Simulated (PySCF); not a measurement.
# C7H10: results and run times by method

C7H10 (SMILES C=C=C(C)C1CC1) has 17 atoms, and is taken here as neutral and with spin multiplicity 1. An NMR calculation at the PBE0 level (258 basis functions) took 49 s in PySCF, on 1 thread of an Arm Neoverse V1.

Neighbour distances: C–C 1.30 to 1.51 Å, C–H 1.08 to 1.09 Å. NMR calculations, run with PySCF 2.14.0 (with in-house routines). Settings: density fitting. Each one ran with 1 thread of an Arm Neoverse V1.
- BLYP (pcSseg-0, 83 functions; also field gradients and fields on a grid): 17 s; mean C shielding 118.1 ppm, mean H shielding 31.27 ppm, HOMO–LUMO gap 5.17 eV
- B3LYP (pcseg-1, 148 functions; continuum solvent, acetonitrile): 16 s; mean C shielding 126.1 ppm, mean H shielding 29.94 ppm, HOMO–LUMO gap 6.65 eV
- PBE0 (Sadlej pVTZ, 258 functions; also field gradients): 49 s; mean C shielding 132.1 ppm, mean H shielding 30.01 ppm, HOMO–LUMO gap 6.50 eV

No ratio to BLYP/pcSseg-0 is drawn for B3LYP/pcseg-1 or PBE0, since the runs differ in settings.

Each time is the wall time of a single run on a host shared with other jobs, which makes it rough. Results belong to these settings; their convergence is not shown here.
